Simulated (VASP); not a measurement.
# AgCl: convergence, elastic tensor

AgCl, Fm-3m (no. 225), 2 atoms in the cell. R2SCAN, elastic tensor by finite differences; PAW potentials Ag, Cl (PBE set). VASP 6.6.1.

Wanted: bulk modulus within 1.5 %; shear modulus within 3 %.

Geometry: relaxed with this functional.

POSCAR:
```
AgCl
1.0
    0.0000000000      2.7708627499      2.7708627499
    2.7708627499      0.0000000000      2.7708627499
    2.7708627499      2.7708627499      0.0000000000
Ag Cl
1 1
Direct
    0.0000000000      0.0000000000      0.0000000000
    0.5000000000      0.5000000000      0.5000000000
```

The series start from Plane-wave cutoff (eV): 390; k mesh: 8x8x8; SCF threshold (eV): 1e-7; Precision mode: Accurate; Displacements: NFREE 2, POTIM 0.015; Projectors in real space: False. Each series keeps the choices made before it, and each single choice may use up half of a tolerance.

On the elastic constants: by a convention, VASP's IBRION = 6 tables leave the cell's pressure out of the nine constants of the upper-left block (C11, C12, …, C33), while the moduli follow from the slopes of stress against strain, which include it. A cell that was relaxed at other settings is under some stress, which a low cutoff or a coarse mesh can make large. So each run's own pressure, from the first "in kB" line of its OUTCAR, was added to those nine before the moduli below were worked out. For the runs in the tables it lies between −1.6 and 0.14 GPa (negative under tension).

## Plane-wave cutoff (eV)

| Plane-wave cutoff (eV) | Bulk modulus (GPa) | Shear modulus (GPa) | Time (s) |
|---|---|---|---|
| 260 | 66.92 | 20.23 | 486 |
| 300 | 51.49 | 8.67 | 504 |
| 340 | 50.88 | 8.4 | 512 |
| 390 | 52.31 | 9.15 | 792 |
| 470 | 51.33 | 8.29 | 770 |
| 570 (reference) | 51.5 | 8.39 | 898 |

## k mesh

| k mesh | Bulk modulus (GPa) | Shear modulus (GPa) | Time (s) |
|---|---|---|---|
| 4x4x4 | 51.9 | 8.38 | 210 |
| 6x6x6 | 51.36 | 8.29 | 385 |
| 8x8x8 | 51.33 | 8.29 | 770 |
| 10x10x10 | 51.33 | 8.29 | 1389 |
| 12x12x12 (reference) | 51.34 | 8.29 | 2137 |

## Question

The rows run from the loosest to the tightest. For each series: choose the loosest value from which every tighter one stays within half of the tolerance.

## Answer

- Plane-wave cutoff (eV): 470
- k mesh: 6x6x6

## All choices together

| Input | Bulk modulus (GPa) | Shear modulus (GPa) |
|---|---|---|
| program defaults, k mesh 4x4x4 (naive) | 65.38 | 13.99 |
| chosen settings | 51.36 | 8.29 |
| reference settings throughout | 51.51 | 8.39 |

The chosen settings stay within the tolerance of the reference run, but the reference itself isn't shown to be converged in: SCF threshold (eV).

## The input

INCAR:
```
SYSTEM = AgCl
  PREC = Accurate
  ENCUT = 470
  EDIFF = 1E-7
  ISMEAR = 0
  SIGMA = 0.02
  LREAL = .FALSE.
  LASPH = .TRUE.
  ALGO = Normal
  NELM = 120
  LWAVE = .FALSE.
  LCHARG = .FALSE.
  METAGGA = R2SCAN
  LMIXTAU = .TRUE.
  IBRION = 6
  NFREE = 2
  POTIM = 0.015
  NSW = 1
  ISIF = 3
  KPAR = 2
```

KPOINTS:
```
Automatic mesh
0
Gamma
  6 6 6
  0 0 0
```

Commands:
```
cat potpaw_PBE.64/Ag/POTCAR potpaw_PBE.64/Cl/POTCAR > POTCAR
mpirun -np 2 vasp_std > vasp.out
```

Limits: the cell was relaxed beforehand at a higher cutoff and on a dense mesh; whether these settings would do for relaxing it wasn't tried.

The chosen input took VASP 6.6.1 385 s on 2 cores (AMD EPYC 9R45 (Zen 5)), a shared host.

## An input that fails: IBRION = 8 with a meta-GGA

VASP's message: You have switched on METAGGA and linear-response routines. This combination is currently not supported. If you have selected LEPSILON=.TRUE., you can try using LCALCEPS=.TRUE. instead. In all other cases, VASP will stop. SOOO ….

Changes against the starting input:
```
- IBRION = 6
+ IBRION = 8
```
